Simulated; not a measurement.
# C3H7FO: results and run times by method

C3H7FO (SMILES C[C]([OH2+])CF) has 12 atoms, and is taken here with a charge of +1 and with spin multiplicity 2. A run at the r²SCAN-D4/def2-SVP level (105 basis functions) took 4.8 s, on 2 threads of an Intel Xeon at 2.5 GHz (Skylake/Cascade Lake). Every run below took under ten seconds.

Neighbour distances include: C–F 1.38 Å, C–O 1.46 Å, C–C 1.46 to 1.48 Å, O–H 0.98 to 1.00 Å. Single points, computed with an electronic-structure code. Settings: unrestricted. Hardware for each run: 2 threads of an Intel Xeon at 2.5 GHz (Skylake/Cascade Lake).

| Method | Basis | Energy (hartree) | Wall time | Notes |
| --- | --- | --- | --- | --- |
| r²SCAN-D4 | def2-SVP (105 functions) | −292.85667 | 4.8 s | no search from other starts |
| HF | STO-3G (32 functions) | −287.91641 | 0.62 s |  |

No cost ratio is given, since the runs differ in settings.

The r²SCAN-D4/def2-SVP run was launched with `dft run input.yaml --threads 2 --pin off --max-ram 4350MiB --events-out events.jsonl --progress --plain --runs-dir runs`.

Times are wall-clock times, each measured once on a shared host, where other jobs can slow it. The program was a development build of December 2026, and later builds may differ in speed. Unless noted, its times include a search for a lower state from other starts. The results hold for the settings shown, and need not be converged.
